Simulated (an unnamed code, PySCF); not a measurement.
# C6H9PS: results and run times by method

C6H9PS (SMILES CC1=C[PH](=S)C(C)=C1) has 17 atoms, and is taken here as neutral and with spin multiplicity 1.

Neighbour distances include: P–S 1.93 Å, C–P 1.80 to 1.83 Å, C–C 1.34 to 1.49 Å, P–H 1.40 Å. Single points, run with the unnamed code. Each one ran with 4 threads of an Arm Neoverse V1.

| Method | Basis | Energy (hartree) | Wall time | Notes |
| --- | --- | --- | --- | --- |
| r²SCAN-D4 | def2-SVP (165 functions) | −972.99628 | 2.8 s | no search from other starts |
| HF | STO-3G (57 functions) | −959.65913 | 0.32 s |  |

Neighbour distances include: P–S 1.93 Å, C–P 1.80 to 1.83 Å, C–C 1.34 to 1.49 Å, P–H 1.40 Å. TDDFT calculation with polarisability, computed with PySCF 2.14.0 (with in-house routines). Settings: def2-SVPD (243 functions); density fitting; PBE0 (6 singlets and 2 triplets). Result: lowest singlet excitation 3.37 eV, HOMO–LUMO gap 4.57 eV.

The r²SCAN-D4/def2-SVP run was launched with `dft run input.yaml --threads 4 --pin off --max-ram 7830MiB --events-out events.jsonl --progress --plain --runs-dir runs`.

Each time is the wall time of a single run on a shared host, where other jobs can slow it. The unnamed code was a development build of December 2026, and later builds may differ in speed. Unless noted, its times include a search for a lower state from other starts. Results belong to these settings; their convergence is not shown here.
